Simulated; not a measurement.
# OsH6: results and run times by method

OsH6 has 7 atoms, and is taken here with a charge of −3 and with spin multiplicity 2. A run at the CCSD(T)/def2-TZVPPD level (161 basis functions) took 6.0 min, on 4 threads of an Arm Neoverse V2, building on an earlier run. Every run below took under ten minutes.

Neighbour distances: Os–H 1.60 to 1.68 Å. Single points, run with an electronic-structure code. Settings: unrestricted; core potential. Each one ran with 4 threads of an Arm Neoverse V2.

| Method | Basis | Energy (hartree) | Correlation energy (hartree) | Wall time | Notes |
| --- | --- | --- | --- | --- | --- |
| PBE-D4 | def2-TZVPD (97 functions) | −93.99418 | – | 6.5 s | no search from other starts; started from an earlier run |
| r²SCAN-D4 | def2-TZVPD (97 functions) | −93.96875 | – | 14 s | no search from other starts; started from an earlier run |
| PBE0-D4 | def2-TZVPD (97 functions) | −93.91565 | – | 17 s |  |
| CCSD(T) | def2-TZVPPD (161 functions) | −93.58727 | −0.75534 | 6.0 min | no frozen orbitals; no search from other starts; started from an earlier run |

No ratio to PBE-D4/def2-TZVPD is drawn for r²SCAN-D4/def2-TZVPD, PBE0-D4/def2-TZVPD or CCSD(T)/def2-TZVPPD, because of different settings or a start from an earlier run. The highest filled level lies above zero in at least one run, where the extra charge is then held only by the finite basis. ⟨S²⟩ of the unrestricted determinant reaches 1.54, against 0.75 for a pure spin state. The T1 diagnostic reaches 0.071, so coupled cluster is less dependable here than usual.

The CCSD(T)/def2-TZVPPD run was launched with `dft run in.yaml --threads 4 --pin off --events-out ev --progress --plain --max-ram 3916MiB`.

Times are wall-clock times, each measured once on a host shared with other jobs, which makes it rough. The program was a development build of December 2026, and later builds may differ in speed. Unless noted, its times include a search for a lower state from other starts. Results belong to these settings; their convergence is not shown here.
